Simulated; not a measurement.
# The cost of calculations on ZnNH6OF

ZnNH6OF has 10 atoms, and is taken here as neutral and with spin multiplicity 1. A geometry optimisation at the PBE0-D4/def2-SVP level (103 basis functions) took 54 s, on 4 threads of an Arm Neoverse N1. Every run below took under a minute.

Neighbour distances at the start include: Zn–O 1.77 Å, Zn–H 1.53 Å, F–H 0.91 Å, O–H 0.96 Å. No bond of normal length joins ZnH2O, HF and NH3, which come within 1.92 Å. Geometry optimisation, run with an electronic-structure code. Settings: def2-SVP (103 functions); unrestricted. PBE0-D4 took 54 s on 4 threads of an Arm Neoverse N1. Result: energy −2011.92295 hartree, dipole 7.22 D.

Neighbour distances at the start include: Zn–O 1.79 Å, Zn–H 1.53 Å, F–H 0.92 Å, O–H 0.97 Å. No bond of normal length joins ZnH2O, NH3 and HF, which come within 1.92 Å. Geometry optimisation, run with an electronic-structure code. Settings: def2-SVP (103 functions). B3LYP took 44 s on 2 threads of an Intel Xeon Platinum 8259CL (Cascade Lake). Result: energy −2012.46096 hartree, dipole 1.85 D.

The PBE0-D4 run was launched with `dft run input.yaml --threads 4 --pin off --max-ram 5120MiB --backend cpu --events-out ev --progress --plain --runs-dir out`.

Times are wall-clock times, each measured once on a host shared with other jobs, which makes it rough. The times of the program are those of a development build of December 2026. Unless noted, its times include a search for a lower state from other starts. Results belong to these settings; their convergence is not shown here.
